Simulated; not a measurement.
# The cost of calculations on Si24PO46

The system is a supercell of composition Si24PO46 with a charge of +2 per cell. A run at the HSE06 level (71 atoms, 1×1×1 shifted k mesh) took 8.9 min, on 7 threads of an Arm Neoverse V2. Every run below took under ten minutes.

Starting cell: 71 atoms, edges of 9.902, 9.902 and 10.886 Å, angles of 90°, 90° and 120°, 13.02 Å³ per atom. Relaxation of the atoms, computed with an electronic-structure code. Further output: populations. Settings: plane waves to 420 eV with PAW; a 1×1×1 shifted k mesh; spin-polarised; symmetry off. PBEsol took 8.2 min on 7 threads of an Arm Neoverse V2. Result: gap 1.15 eV, net moment 1.00 μB.

Cell: 71 atoms, edges of 9.902, 9.902 and 10.886 Å, angles of 90°, 90° and 120°, 13.02 Å³ per atom. Its atoms' positions may differ from those above. Single point with forces, populations and analysis of states, computed with an electronic-structure code. Settings: plane waves to 420 eV with PAW; a 1×1×1 shifted k mesh; spin-polarised; symmetry off. HSE06 took 8.9 min on 7 threads of an Arm Neoverse V2. Result: gap 2.66 eV, largest force 0.525 eV/Å, net moment 1.00 μB.

The forces show that the atoms are well away from equilibrium.

Each time is the wall time of a single run on a host shared with other jobs, which makes it rough. The program was a development build of December 2026, and later builds may differ in speed. With spin, its times can include a search for a lower state. Gaps lie between the cell's highest filled and lowest empty level on the k mesh. The 1×1×1 mesh is coarse, and a denser one would cost more. Some runs may not have reached the lowest state. Results belong to these settings; their convergence is not shown here.
